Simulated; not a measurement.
# The cost of calculations on BSi2ClF

BSi2ClF (SMILES FB1[Si]=[Si]1Cl) has 5 atoms, and is taken here as neutral and with spin multiplicity 2. A run at the MP2/def2-TZVPP level (188 basis functions) took 30 s, on 1 thread of an Intel Xeon Platinum 8488C (Sapphire Rapids).

Neighbour distances: Si–Cl 2.09 Å, Si–Si 2.20 Å, B–Si 1.97 to 2.01 Å, B–F 1.32 Å. Single points, computed with an electronic-structure code. Settings: unrestricted. Hardware for each run: 1 thread of an Intel Xeon Platinum 8488C (Sapphire Rapids).
- PBE0 (def2-TZVPD, 209 functions; also forces): 20 s; energy −1163.45534 hartree, dipole 0.82 D
- MP2 (def2-TZVPP, 188 functions; 17 frozen orbitals): 30 s; energy −1162.29843 hartree, correlation energy −0.73371 hartree
- CCSD(T) (def2-SVP, 82 functions; 17 frozen orbitals): 18 s; energy −1161.66752 hartree, correlation energy −0.61993 hartree

No ratio to PBE0/def2-TZVPD is drawn for MP2/def2-TZVPP or CCSD(T)/def2-SVP, since the runs differ in settings.

Another geometry was used too. Neighbour distances: Si–Cl 2.07 Å, Si–Si 2.24 Å, B–Si 1.92 to 1.95 Å, B–F 1.35 Å. Single point, run with an electronic-structure code. Settings: def2-SVP (82 functions); unrestricted; no search from other starts. r²SCAN-D4 took 4.5 s on 1 thread of an Intel Xeon Platinum 8488C (Sapphire Rapids). Result: energy −1163.32974 hartree.

The MP2/def2-TZVPP run was launched with `dft run input.yaml --threads 1 --pin off --max-ram 2610MiB --events-out events.jsonl --progress --plain --runs-dir runs`.

Each time is the wall time of a single run on a shared host, where other jobs can slow it. The program was a development build of December 2026, and later builds may differ in speed. Unless noted, its times include a search for a lower state from other starts. Results belong to these settings; their convergence is not shown here.
